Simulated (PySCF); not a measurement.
# What BLYP and PBE0 cost for C5H9N2

C5H9N2 (SMILES Cc1c[nH+]c(C)[nH]1) has 16 atoms, and is taken here with a charge of +1 and with spin multiplicity 1. An NMR calculation at the PBE0/pcSseg-1 level (164 basis functions) took 17 s in PySCF, on 1 thread of an Arm Neoverse V1.

Neighbour distances: C–N 1.33 to 1.38 Å, C–C 1.36 to 1.48 Å, N–H 1.01 Å, C–H 1.07 to 1.09 Å. NMR calculations, run with PySCF 2.14.0 (with in-house routines). Settings: density fitting. Hardware for each run: 1 thread of an Arm Neoverse V1.
- BLYP (Sadlej pVTZ, 249 functions; continuum solvent, chloroform): 38 s; mean C shielding 103.1 ppm, mean H shielding 27.39 ppm, HOMO–LUMO gap 4.71 eV
- PBE0 (pcSseg-1, 164 functions; also field gradients): 17 s; mean C shielding 99.1 ppm, mean H shielding 27.00 ppm, HOMO–LUMO gap 6.80 eV

No ratio is drawn from the two times, since the runs differ in settings.

Each time is the wall time of a single run on a shared host, where other jobs can slow it. Results belong to these settings; their convergence is not shown here.
